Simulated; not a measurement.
# Timings for C2H5AlO: BLYP, CCSD(T) and more

C2H5AlO (SMILES C=[C](O)[AlH2]) has 9 atoms, and is taken here as neutral and with spin multiplicity 1. A run at the CCSD(T)/def2-TZVPP level (205 basis functions) needed 60 s, on 2 threads of an Arm Neoverse V2. Every run below took under five minutes.

Neighbour distances include: Al–C 1.95 Å, C–O 1.37 Å, C–C 1.34 Å, Al–H 1.58 to 1.59 Å. Single points, computed with an electronic-structure code. Each run used 2 threads of an Arm Neoverse V2.

| Method | Basis | Energy (hartree) | Correlation energy (hartree) | HOMO–LUMO gap (eV) | Dipole (D) | Wall time | Notes |
| --- | --- | --- | --- | --- | --- | --- | --- |
| BLYP-D4 | def2-TZVPP (205 functions) | −396.86597 | – | 3.19 | – | 2.0 s |  |
| revPBE-D4 | def2-TZVPP (205 functions) | −396.81571 | – | 3.26 | – | 2.0 s |  |
| B97M-V | def2-TZVPP (205 functions) | −396.82341 | – | 3.57 | – | 9.0 s |  |
| r²SCAN-D4 | def2-TZVPP (205 functions) | −396.78334 | – | 3.68 | 0.96 | 4.7 s | also forces |
| CAM-B3LYP-D4 | def2-TZVPP (205 functions) | −396.83824 | – | 7.36 | – | 2.9 s |  |
| HSE06-D4 | def2-TZVPP (205 functions) | −396.59187 | – | 4.37 | – | 2.8 s |  |
| PBE0-D4 | def2-TZVPP (205 functions) | −396.60640 | – | 5.14 | – | 2.4 s |  |
| PBE-QIDH | def2-TZVPP (205 functions) | −396.48826 | – | – | – | 5.0 s | 8 frozen orbitals |
| MP2 | def2-QZVPP (391 functions) | −396.15675 | −0.68829 | – | – | 19 s | 8 frozen orbitals |
| RPA@PBE | def2-TZVPP (205 functions) | −396.47634 | −1.07008 | – | – | 6.5 s | 8 frozen orbitals |
| CCSD(T) | def2-TZVPP (205 functions) | −396.15639 | −0.70237 | – | – | 60 s | 8 frozen orbitals |

At the same numerical settings on the same kind of machine, PBE-QIDH/def2-TZVPP took about 2.5 times as long as BLYP-D4/def2-TZVPP, RPA@PBE/def2-TZVPP about 3.2 times and CCSD(T)/def2-TZVPP about 30 times. No ratio to BLYP-D4/def2-TZVPP is drawn for r²SCAN-D4/def2-TZVPP or MP2/def2-QZVPP, since the runs differ in settings.

The CCSD(T)/def2-TZVPP run was launched with `dft run in.yaml --threads 2 --pin off --events-out ev --progress --plain --max-ram 4352MiB`.

Each time is the wall time of a single run on a host shared with other jobs, which makes it rough. The program was a development build of December 2026, and later builds may differ in speed. Unless noted, its times include a search for a lower state from other starts. The results hold for the settings shown, and need not be converged.
